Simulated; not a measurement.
The cost of calculations on GaSnSiH2

GaSnSiH2 has 5 atoms, and is taken here with a charge of −1 and with spin multiplicity 3, which need not be its ground state. A run at the r²SCAN-D4/def2-SVPD level (110 basis functions) needed 5.7 s, on 2 threads of an Intel Xeon Platinum 8488C (Sapphire Rapids). Every run below took under a minute.

Neighbour distances: Ga–Sn 3.17 Å, Sn–Si 2.53 Å, Ga–Si 2.67 Å, Si–H 1.54 Å. No bond of normal length joins GaSnSiH and H, which come within 2.20 Å. Single points, run with an electronic-structure code. Settings: unrestricted. Hardware for each run: 2 threads of an Intel Xeon Platinum 8488C (Sapphire Rapids).

Method     Basis                      Energy (hartree)  Wall time  Notes
r²SCAN-D4  def2-SVPD (110 functions)  −2429.52557       5.7 s      no search from other starts; core potential
HF         STO-3G (56 functions)      −8150.77734       39 s

No cost ratio is given, since the runs differ in settings. ⟨S²⟩ of the unrestricted determinant reaches 3.72, against 2.00 for a pure spin state.

The r²SCAN-D4/def2-SVPD run was launched with:
    dft run input.yaml --threads 2 --pin off --max-ram 4350MiB --events-out events.jsonl --progress --plain --runs-dir runs

Each time is the wall time of a single run on a shared host, where other jobs can slow it. The times of the program are those of a development build of December 2026. Unless noted, its times include a search for a lower state from other starts. Results belong to these settings; their convergence is not shown here.
